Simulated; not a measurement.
# What PBEsol and HSE06 cost for In7GaAsP7

The system is a periodic cell of composition In7GaAsP7. A run at the HSE06+SOC level (64 atoms, 1×1×1 k mesh) finished in 12 min, on one NVIDIA H100 GPU and 4 threads of an AMD EPYC 7R13 (Zen 3).

Cell: 64 atoms, space group P1, edges of 11.697 Å, angles of 90°, 25.01 Å³ per atom. Single point with forces, populations and analysis of states, run with an electronic-structure code. Settings: plane waves to 420 eV with fully relativistic PAW; a 1×1×1 k mesh; noncollinear spin. HSE06+SOC took 12 min on one NVIDIA H100 GPU and 4 threads of an AMD EPYC 7R13 (Zen 3). Result: gap 1.36 eV, largest force 0.114 eV/Å.

Starting cell: 64 atoms, space group P1, edges of 11.704 Å, angles of 90°, 25.05 Å³ per atom. Relaxation of the atoms and part of the cell, computed with an electronic-structure code. Further output: populations. Settings: plane waves to 420 eV with PAW; a 1×1×1 shifted k mesh; no spin polarisation; symmetry off. PBEsol took 32 s on one NVIDIA H100 GPU and 4 threads of an AMD EPYC 7R13 (Zen 3). Result: relaxed volume 25.01 Å³/atom, gap 1.53 eV.

A busy host probably lengthened the run of PBEsol.

The HSE06+SOC run was launched with `dft run in.yaml --threads 4 --pin off --max-ram 61750MiB --runs-dir r --events-out ev --progress --plain --backend cuda --devices 0, --max-vram 37GiB`.

Times are wall-clock times, each measured once on a shared host, where other jobs can slow it. Other jobs may have used the GPU too. The program was a development build of December 2026, and later builds may differ in speed. With spin, its times can include a search for a lower state. Gaps are read on the k mesh, which can miss the band edges. The results hold for the settings shown, and need not be converged.
